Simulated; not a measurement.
# GaGeSiHF: results and run times by method

GaGeSiHF (SMILES [F][Ga+][GeH]=[Si]) has 5 atoms, and is taken here with a charge of +1 and with spin multiplicity 1. A run at the r²SCAN-D4/def2-SVP level (101 basis functions) finished in 6.6 s, on 1 thread of an AMD EPYC (Zen 3). Every run below took under ten seconds.

Neighbour distances: Ga–Ge 2.70 Å, Ge–Si 2.52 Å, Ga–F 1.75 Å, Ge–H 1.64 Å. Single points, computed with an electronic-structure code. Each run used 1 thread of an AMD EPYC (Zen 3).

| Method | Basis | Energy (hartree) | HOMO–LUMO gap (eV) | Wall time | Notes |
| --- | --- | --- | --- | --- | --- |
| r²SCAN-D4 | def2-SVP (101 functions) | −4390.71991 | 1.00 | 6.6 s | no search from other starts |
| HF | STO-3G (51 functions) | −4336.57659 | – | 3.3 s |  |

No ratio is drawn from the two times, since the runs differ in settings.

The r²SCAN-D4/def2-SVP run was launched with `dft run input.yaml --threads 1 --pin off --max-ram 2610MiB --events-out events.jsonl --progress --plain --runs-dir runs`.

Times are wall-clock times, each measured once on a host shared with other jobs, which makes it rough. The times of the program are those of a development build of December 2026. Unless noted, its times include a search for a lower state from other starts. The results hold for the settings shown, and need not be converged.
